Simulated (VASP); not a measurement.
# Ti8O16F: results and run times by method

The system is a supercell of composition Ti8O16F. A run at the r²SCANh level (25 atoms, 1×1×1 k mesh) finished in 3.5 min in VASP, on one NVIDIA H100 GPU and 1 MPI rank on an AMD EPYC 7R13 (Zen 3).

Cell: 25 atoms, edges of 6.567, 6.567 and 5.927 Å, angles of 90°, 10.22 Å³ per atom. Single points with forces, stress and populations, computed with VASP 6.6.1. Settings: a 1×1×1 k mesh; spin-polarised; total moment held.
- PBE (plane waves to 520 eV with PAW (F, O, Ti_sv)): 81 s with 1 MPI rank on an AMD EPYC (Zen 5); pressure 10.8 GPa, largest force 0.150 eV/Å, net moment 1.00 μB
- r²SCANh (plane waves to 580 eV with PAW (F, O, Ti_sv); PRECFOCK = Fast): 3.5 min on one NVIDIA H100 GPU and 1 MPI rank on an AMD EPYC 7R13 (Zen 3); pressure 3.3 GPa, largest force 0.474 eV/Å, net moment 1.00 μB

No ratio is drawn from the two times, since the runs differ in hardware and settings. The time of r²SCANh includes a first step with PBE, which took 57 s.

Each step of the r²SCANh run was launched with `mpirun -np 1 vasp_gam > vasp.out`.

Times are wall-clock times, each measured once on a shared host, where other jobs can slow it. Other jobs may have used the GPU too. The 1×1×1 mesh is coarse, and a denser one would cost more. The results hold for the settings shown, and need not be converged.
